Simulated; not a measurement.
The cost of calculations on C6H8N2

C6H8N2 (SMILES C=Cc1ccn(N)c1) has 16 atoms, and is taken here as neutral and with spin multiplicity 1. A run at the r²SCAN-D4/def2-SVP level (152 basis functions) needed 12 s, on 2 threads of an AMD EPYC (Zen 3). Every run below took under a minute.

Neighbour distances include: N–N 1.39 Å, C–N 1.36 Å, C–C 1.33 to 1.44 Å, N–H 1.02 Å. Single points, computed with an electronic-structure code. Each one ran with 2 threads of an AMD EPYC (Zen 3).

Method     Basis                     Energy (hartree)  HOMO–LUMO gap (eV)  Wall time  Notes
r²SCAN-D4  def2-SVP (152 functions)  −342.43929        4.09                12 s       no search from other starts
HF         STO-3G (48 functions)     −336.45909        –                   2.4 s

No cost ratio is given, since the runs differ in settings.

The r²SCAN-D4/def2-SVP run was launched with:
    dft run input.yaml --threads 2 --pin off --max-ram 5220MiB --events-out events.jsonl --progress --plain --runs-dir runs

Each time is the wall time of a single run on a host shared with other jobs, which makes it rough. The times of the program are those of a development build of December 2026. Unless noted, its times include a search for a lower state from other starts. The results hold for the settings shown, and need not be converged.
